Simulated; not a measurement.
How long does HSE06 take for BeSi15C16H?

The system is a supercell of composition BeSi15C16H. A run at the HSE06 level (33 atoms, 1×1×1 shifted k mesh) took 33 s, on 8 threads of an AMD EPYC 7R43 (Zen 3), building on an earlier run. Every run below took under a minute.

Cell: 33 atoms, edges of 6.188, 6.188 and 10.129 Å, angles of 90°, 90° and 120°, 10.18 Å³ per atom. Single points with forces, computed with an electronic-structure code. Settings: a 1×1×1 shifted k mesh; spin-polarised; total moment held. Each one ran with 8 threads of an AMD EPYC 7R43 (Zen 3).

Method  Basis                         Gap (eV)  Largest force (eV/Å)  Net moment (μB)  Wall time  Notes
PBE     PAW (an earlier set), 550 eV  0.43      0.029                 1.00             4.9 s
r²SCAN  PAW (an earlier set), 500 eV  0.71      0.440                 1.00             7.6 s
HSE06   PAW (an earlier set), 420 eV  –         0.444                 –                33 s       started from an earlier run; also populations, field gradients and analysis of states

No ratio to PBE is drawn for r²SCAN or HSE06, since the runs differ in settings. At one k point in this cell, the results of HSE06 may be off.

The HSE06 run was launched with:
    dft run input.yaml --threads 8 --pin off --max-ram 19783MiB --backend cpu --events-out ev --progress --plain --runs-dir out

Each time is the wall time of a single run on a shared host, where other jobs can slow it. The times of the program are those of a development build of December 2026. With spin, its times can include a search for a lower state. Gaps lie between the cell's highest filled and lowest empty level on the k mesh. The 1×1×1 mesh is coarse, and a denser one would cost more. The results hold for the settings shown, and need not be converged.
